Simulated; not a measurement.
# Timings for C2H5AlF: PBE and PBE0

C2H5AlF has 9 atoms, and is taken here with a charge of +1 and with spin multiplicity 1. A geometry optimisation at the PBE0-D4/def2-TZVP level (160 basis functions) finished in 2.0 min, on 2 threads of an Arm Neoverse V2. Every run below took under five minutes.

Neighbour distances at the start include: Al–F 1.96 Å, Al–C 1.95 to 2.11 Å, C–F 1.41 Å, Al–H 1.56 Å. Geometry optimisation, computed with an electronic-structure code. Settings: def2-TZVP (160 functions). PBE0-D4 took 2.0 min on 2 threads of an Arm Neoverse V2. Result: energy −420.97981 hartree.

Neighbour distances at the start include: Al–F 1.82 Å, Al–C 1.90 Å, C–F 1.60 Å, Al–H 1.52 Å. Geometry optimisation, computed with an electronic-structure code. Settings: def2-SVP (85 functions). PBE-D4 took 28 s on 2 threads of an Arm Neoverse V2. Result: energy −420.64966 hartree.

The PBE0-D4/def2-TZVP run was launched with `dft run in.yaml --threads 2 --pin off --events-out ev --progress --plain --max-ram 4352MiB`.

Times are wall-clock times, each measured once on a shared host, where other jobs can slow it. The times of the program are those of a development build of December 2026. Unless noted, its times include a search for a lower state from other starts. Results belong to these settings; their convergence is not shown here.
